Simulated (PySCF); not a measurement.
# Timings for C7H10O: KT3, PBE0 and more

C7H10O (SMILES O=C(C1CC1)C1CC1) has 18 atoms, and is taken here as neutral and with spin multiplicity 1. An NMR calculation at the PBE0/pcSseg-2 level (428 basis functions) took 3.1 min in PySCF, on 2 threads of an Intel Xeon at 2.5 GHz.

Neighbour distances: C–O 1.21 Å, C–C 1.48 to 1.51 Å, C–H 1.08 Å. NMR calculations, run with PySCF 2.14.0 (with in-house routines). Settings: pcSseg-2 (428 functions); density fitting. Each run used 2 threads of an Intel Xeon at 2.5 GHz.
- KT3: 3.5 min; mean C shielding 138.8 ppm, mean H shielding 30.47 ppm, HOMO–LUMO gap 4.33 eV
- B97-2: 2.9 min; mean C shielding 138.6 ppm, mean H shielding 30.49 ppm, HOMO–LUMO gap 6.38 eV
- PBE0 (also field gradients): 3.1 min; mean C shielding 138.5 ppm, mean H shielding 30.38 ppm, HOMO–LUMO gap 6.73 eV
- ωB97X-D: 3.8 min; mean C shielding 138.5 ppm, mean H shielding 30.49 ppm, HOMO–LUMO gap 10.46 eV

With matching settings and hardware, ωB97X-D took about 1.1 times as long as KT3. No ratio to KT3 is drawn for PBE0, since the runs differ in settings.

Times are wall-clock times, each measured once on a host shared with other jobs, which makes it rough. The results hold for the settings shown, and need not be converged.
